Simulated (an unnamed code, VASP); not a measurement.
What PBE and G₀W₀@r²SCAN cost for Ba2PCl

The system is a crystal of composition Ba2PCl. A run at the G₀W₀@r²SCAN level (4 atoms, 2×2×2 k mesh) needed 21 min in VASP, with 1 MPI rank on an AMD EPYC 9R14 (Zen 4).

Cell: 4 atoms, space group R-3m, edges of 8.021 Å, angles of 33.8°, 35.59 Å³ per atom. Single points, run with VASP 6.6.1. Settings: no spin polarisation.

Method       Basis                                k mesh  Gap (eV)  Pressure (GPa)  Largest force (eV/Å)  Wall time  Hardware                                                 Notes
PBE          PAW (Ba_sv, Cl, P), 500 eV           4×4×4   1.21      0.5             0.021                 94 s       1 MPI rank, AMD EPYC 7R13 (Zen 3)                        also forces and stress
r²SCAN       PAW (Ba_sv, Cl, P), 550 eV           4×4×4   1.43      0.4             0.045                 5.5 min    1 MPI rank, Intel Xeon Platinum 8488C (Sapphire Rapids)  also forces and stress
HSE06        PAW (Ba_sv, Cl, P), 400 eV           4×4×4   1.88      0.2             0.080                 2.3 h      1 MPI rank, AMD EPYC 7R13 (Zen 3)                        also forces, stress and fields on a grid
G₀W₀@r²SCAN  PAW (Ba_sv_GW, Cl_GW, P_GW), 500 eV  2×2×2   2.07      –               –                     21 min     1 MPI rank, AMD EPYC 9R14 (Zen 4)                        388 bands; screening to 60 eV; PRECFOCK = Fast

No ratio to PBE is drawn for r²SCAN, HSE06 or G₀W₀@r²SCAN, since the runs differ in hardware or settings. The 2.07 eV of G₀W₀@r²SCAN is a quasiparticle gap; its starting point has 1.42 eV. The times of r²SCAN and HSE06 include a first step with PBE, which took 89 s and 2.9 min. Of the 21 min for G₀W₀@r²SCAN, the GW step itself took 4.0 min. A busy host probably lengthened the runs of HSE06 and G₀W₀@r²SCAN.

Starting cell: 4 atoms, space group R-3m, edges of 8.028 Å, angles of 33.5°, 35.15 Å³ per atom. Relaxations of cell and atoms, run with the unnamed code. Settings: a 6×6×6 k mesh; no spin polarisation.

Method  Basis        Relaxed volume (Å³/atom)  Gap (eV)
PBE     PAW, 420 eV  35.65                     1.26
r²SCAN  PAW, 500 eV  35.30                     1.44

Each step of the G₀W₀@r²SCAN run was launched with:
    mpirun -np 1 vasp_std > vasp.out

Each time is the wall time of a single run on a host shared with other jobs, which makes it rough. Gaps are read on the k mesh, which can miss the band edges. The 2×2×2 mesh is coarse, and a denser one would cost more. Results belong to these settings; their convergence is not shown here.
